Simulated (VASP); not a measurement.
FePbO3 at 3 levels of theory: results, times and hardware

The system is a crystal of composition FePbO3. A relaxation of cell and atoms at the r²SCAN level (5 atoms, 5×5×5 k mesh) took 4.2 min in VASP, with 1 MPI rank on an Intel Xeon Platinum 8259CL (Cascade Lake). Every run below took under five minutes.

Starting cell: 5 atoms, space group Pm-3m, edges of 3.948 Å, angles of 90°, 12.30 Å³ per atom. Relaxations of cell and atoms, run with VASP 6.6.1. Further output: populations. Settings: plane waves to 600 eV with PAW (Fe, O, Pb_d); a 5×5×5 k mesh; spin-polarised. Hardware for each run: 1 MPI rank on an Intel Xeon Platinum 8259CL (Cascade Lake).

Method  Relaxed volume (Å³/atom)  Gap (eV)  Net moment (μB)  Wall time
AM05    11.10                     none      3.04             2.0 min
PBE     11.72                     none      3.57             2.7 min
r²SCAN  11.55                     none      3.97             4.2 min

No ratio to PBE is drawn for r²SCAN, since the runs differ in settings. The cell relaxes to 11.55 Å³ per atom with r²SCAN, against 11.72 with PBE.

The r²SCAN run was launched with:
    mpirun -np 1 vasp_std > vasp.out

Each time is the wall time of a single run on a shared host, where other jobs can slow it. The results hold for the settings shown, and need not be converged.
